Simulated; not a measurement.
# C3H5BrSi: results and run times by method

C3H5BrSi (SMILES C#CC[SiH2]Br) has 10 atoms, and is taken here as neutral and with spin multiplicity 1. A run at the CCSD(T)/def2-SVP level (117 basis functions) finished in 24 s, on 2 threads of an Intel Xeon at 2.7 GHz. Every run below took under a minute.

Neighbour distances include: Si–Br 2.25 Å, Si–C 1.91 Å, C–C 1.22 to 1.45 Å, Si–H 1.50 Å. Single points, run with an electronic-structure code. Each run used 2 threads of an Intel Xeon at 2.7 GHz.

| Method | Basis | Energy (hartree) | Correlation energy (hartree) | Wall time | Notes |
| --- | --- | --- | --- | --- | --- |
| MP2 | def2-TZVPP (253 functions) | −2978.77737 | −0.87083 | 14 s | 17 frozen orbitals |
| CCSD(T) | def2-SVP (117 functions) | −2978.14218 | −0.78462 | 24 s | 17 frozen orbitals |

No ratio is drawn from the two times, since the runs differ in settings.

Another geometry was used too. Neighbour distances include: Si–Br 2.22 Å, Si–C 1.90 Å, C–C 1.20 to 1.44 Å, Si–H 1.45 to 1.46 Å. Single point, computed with an electronic-structure code. Settings: def2-SVP (117 functions); no search from other starts. r²SCAN-D4 took 2.4 s on 2 threads of an Intel Xeon at 2.7 GHz. Result: energy −2980.35240 hartree.

The CCSD(T)/def2-SVP run was launched with `dft run input.yaml --threads 2 --pin off --max-ram 4350MiB --events-out events.jsonl --progress --plain --runs-dir runs`.

Each time is the wall time of a single run on a host shared with other jobs, which makes it rough. The times of the program are those of a development build of December 2026. Unless noted, its times include a search for a lower state from other starts. The results hold for the settings shown, and need not be converged.
